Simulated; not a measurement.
# How long does CCSD(T) take for C6H8FN?

C6H8FN (SMILES N#CC1CCC(F)C1) has 16 atoms, and is taken here as neutral and with spin multiplicity 1. A run at the CCSD(T)/def2-SVP level (152 basis functions) took 87 s, on 2 threads of an Arm Neoverse V1.

Neighbour distances: C–F 1.40 Å, C–N 1.17 Å, C–C 1.47 to 1.57 Å, C–H 1.11 Å. Single points, computed with an electronic-structure code. Each run used 2 threads of an Arm Neoverse V1.
- PBE0 (def2-SVPD, 227 functions; also forces): 12 s; energy −387.33500 hartree, HOMO–LUMO gap 9.42 eV, dipole 2.43 D
- MP2 (def2-TZVPP, 360 functions; 8 frozen orbitals): 22 s; energy −387.32164 hartree, correlation energy −1.42769 hartree
- CCSD(T) (def2-SVP, 152 functions; 8 frozen orbitals): 87 s; energy −386.70597 hartree, correlation energy −1.25453 hartree

No ratio to PBE0/def2-SVPD is drawn for MP2/def2-TZVPP or CCSD(T)/def2-SVP, since the runs differ in settings.

Another geometry was used too. Neighbour distances: C–F 1.38 Å, C–N 1.14 Å, C–C 1.44 to 1.54 Å, C–H 1.09 to 1.10 Å. Single point, computed with an electronic-structure code. Settings: def2-SVP (152 functions); no search from other starts. r²SCAN-D4 took 4.2 s on 2 threads of an Arm Neoverse V1. Result: energy −387.52676 hartree, HOMO–LUMO gap 8.10 eV.

The CCSD(T)/def2-SVP run was launched with `dft run input.yaml --threads 2 --pin off --max-ram 5220MiB --events-out events.jsonl --progress --plain --runs-dir runs`.

Times are wall-clock times, each measured once on a shared host, where other jobs can slow it. The times of the program are those of a development build of December 2026. Unless noted, its times include a search for a lower state from other starts. The results hold for the settings shown, and need not be converged.
